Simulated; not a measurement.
# The cost of calculations on C3H6CuF

C3H6CuF has 11 atoms, and is taken here as neutral and with spin multiplicity 1. A run at the r²SCAN-D4/def2-SVP level (117 basis functions) finished in 2.6 s, on 2 threads of an Arm Neoverse V1. Every run below took under ten seconds.

Neighbour distances include: Cu–F 1.70 Å, Cu–C 1.89 Å, C–C 1.48 to 1.50 Å, Cu–H 1.42 Å. Single points, computed with an electronic-structure code. Each run used 2 threads of an Arm Neoverse V1.

| Method | Basis | Energy (hartree) | Wall time | Notes |
| --- | --- | --- | --- | --- |
| r²SCAN-D4 | def2-SVP (117 functions) | −1857.68721 | 2.6 s | no search from other starts |
| HF | STO-3G (44 functions) | −1833.98873 | 2.2 s |  |

No ratio is drawn from the two times, since the runs differ in settings.

The r²SCAN-D4/def2-SVP run was launched with `dft run input.yaml --threads 2 --pin off --max-ram 4350MiB --events-out events.jsonl --progress --plain --runs-dir runs`.

Each time is the wall time of a single run on a host shared with other jobs, which makes it rough. The program was a development build of December 2026, and later builds may differ in speed. Unless noted, its times include a search for a lower state from other starts. Results belong to these settings; their convergence is not shown here.
